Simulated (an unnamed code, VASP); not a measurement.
# How long does HSE06 take for Mg8Ga13Al3O32?

The system is a periodic cell of composition Mg8Ga13Al3O32. A run at the HSE06 level (56 atoms, 1×1×1 k mesh) took 8.3 min in VASP, on one NVIDIA H100 GPU and 4 MPI ranks on an AMD EPYC 7R13 (Zen 3).

Cell: 56 atoms, space group C2, edges of 8.314 Å, angles of 90°, 10.26 Å³ per atom. Single point with forces, stress and fields on a grid, run with VASP 6.6.1. Settings: plane waves to 520 eV with PAW (Al, Ga_d, Mg, O); a 1×1×1 k mesh; no spin polarisation. HSE06 (PRECFOCK = Fast) took 8.3 min on one NVIDIA H100 GPU and 4 MPI ranks on an AMD EPYC 7R13 (Zen 3). Result: gap 5.34 eV, pressure −1.6 GPa, largest force 0.134 eV/Å.

The time of HSE06 includes a first step with PBE, which took 2.2 min.

Starting cell: 56 atoms, space group P1, edges of 8.312 Å, angles of 90°, 10.25 Å³ per atom. Relaxation of the atoms and part of the cell, run with the unnamed code. Further output: populations. Settings: plane waves to 420 eV with PAW; a 1×1×1 shifted k mesh; no spin polarisation; symmetry off; PBEsol. Result: relaxed volume 10.26 Å³/atom, gap 4.58 eV.

Each step of the HSE06 run was launched with `mpirun -np 4 vasp_gam > vasp.out`.

Each time is the wall time of a single run on a shared host, where other jobs can slow it. Other jobs may have used the GPU too. Gaps are read on the k mesh, which can miss the band edges. The 1×1×1 mesh is coarse, and a denser one would cost more. The results hold for the settings shown, and need not be converged.
